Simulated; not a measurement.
# How long does HSE06 take for AgSi8O16?

The system is a supercell of composition AgSi8O16. A run at the HSE06 level (25 atoms, 1×1×1 shifted k mesh) needed 29 s, on 8 threads of an Arm Neoverse V2, building on an earlier run. Every run below took under a minute.

Cell: 25 atoms, edges of 8.726, 8.726 and 7.186 Å, angles of 65.7°, 65.7° and 48.6°, 14.65 Å³ per atom. Single points with forces, run with an electronic-structure code. Settings: a 1×1×1 shifted k mesh; spin-polarised; total moment held. Hardware for each run: 8 threads of an Arm Neoverse V2.
- PBE (plane waves to 550 eV with PAW (an earlier set)): 4.1 s; gap 0.38 eV, largest force 0.037 eV/Å, net moment 1.00 μB
- r²SCAN (plane waves to 500 eV with PAW (an earlier set)): 7.0 s; gap 0.59 eV, largest force 0.299 eV/Å, net moment 1.00 μB
- HSE06 (plane waves to 420 eV with PAW (an earlier set); started from an earlier run; also populations, field gradients and analysis of states): 29 s; gap 1.17 eV, largest force 0.342 eV/Å, net moment 1.00 μB

No ratio to PBE is drawn for r²SCAN or HSE06, since the runs differ in settings. At one k point in this cell, the results of HSE06 may be off.

The HSE06 run was launched with `dft run input.yaml --threads 8 --pin off --max-ram 19783MiB --backend cpu --events-out ev --progress --plain --runs-dir out`.

Each time is the wall time of a single run on a host shared with other jobs, which makes it rough. The times of the program are those of a development build of December 2026. With spin, its times can include a search for a lower state. Gaps lie between the cell's highest filled and lowest empty level on the k mesh. The 1×1×1 mesh is coarse, and a denser one would cost more. The results hold for the settings shown, and need not be converged.
